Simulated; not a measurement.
# How long does PBE0 take for C4H7BCl2?

C4H7BCl2 (SMILES CC(C)=CB(Cl)Cl) has 14 atoms, and is taken here as neutral and with spin multiplicity 3, which need not be its ground state. A run at the PBE0/def2-SVPD level (210 basis functions) needed 7.2 s, on 4 threads of an Arm Neoverse V2. Every run below took under ten seconds.

Neighbour distances: B–Cl 1.77 Å, C–C 1.36 to 1.50 Å, B–C 1.53 Å, C–H 1.10 Å. Single point, computed with an electronic-structure code. Settings: def2-SVPD (210 functions); unrestricted. PBE0 took 7.2 s on 4 threads of an Arm Neoverse V2. Result: energy −1100.92820 hartree.

Another geometry was used too. Neighbour distances: B–Cl 1.73 to 1.74 Å, C–C 1.35 to 1.50 Å, B–C 1.53 Å, C–H 1.09 Å. Single point, computed with an electronic-structure code. Settings: def2-SVP (141 functions); unrestricted; no search from other starts. r²SCAN-D4 took 3.6 s on 4 threads of an Arm Neoverse V2. Result: energy −1101.26337 hartree.

The PBE0/def2-SVPD run was launched with `dft run input.yaml --threads 4 --pin off --max-ram 7830MiB --events-out events.jsonl --progress --plain --runs-dir runs`.

Each time is the wall time of a single run on a shared host, where other jobs can slow it. The program was a development build of December 2026, and later builds may differ in speed. Unless noted, its times include a search for a lower state from other starts. Results belong to these settings; their convergence is not shown here.
